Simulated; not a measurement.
# What PBE and r²SCAN cost for Ti2GaN

The system is a crystal of composition Ti2GaN. A relaxation of cell and atoms at the r²SCAN level (8 atoms, 15×15×4 k mesh) took 4.5 min, on 1 thread of an Arm Neoverse V1.

Starting cell: 8 atoms, space group P6_3/mmc, edges of 3.010, 3.010 and 13.387 Å, angles of 90°, 90° and 120°, 13.13 Å³ per atom. Relaxations of cell and atoms, computed with an electronic-structure code. Settings: no spin polarisation.

| Method | Basis | k mesh | Relaxed volume (Å³/atom) | Gap (eV) | Wall time | Hardware |
| --- | --- | --- | --- | --- | --- | --- |
| PBE | PAW, 420 eV | 12×12×4 | 13.11 | none | 67 s | 1 thread, Arm Neoverse V2 |
| r²SCAN | PAW, 500 eV | 15×15×4 | 12.89 | none | 4.5 min | 1 thread, Arm Neoverse V1 |

No cost ratio is given, since the runs differ in hardware and settings.

The r²SCAN run was launched with `dft run input.yaml --threads 1 --pin off --max-ram 2560MiB --backend cpu --events-out ev --progress --plain --runs-dir out`.

Each time is the wall time of a single run on a shared host, where other jobs can slow it. The times of the program are those of a development build of December 2026. Results belong to these settings; their convergence is not shown here.
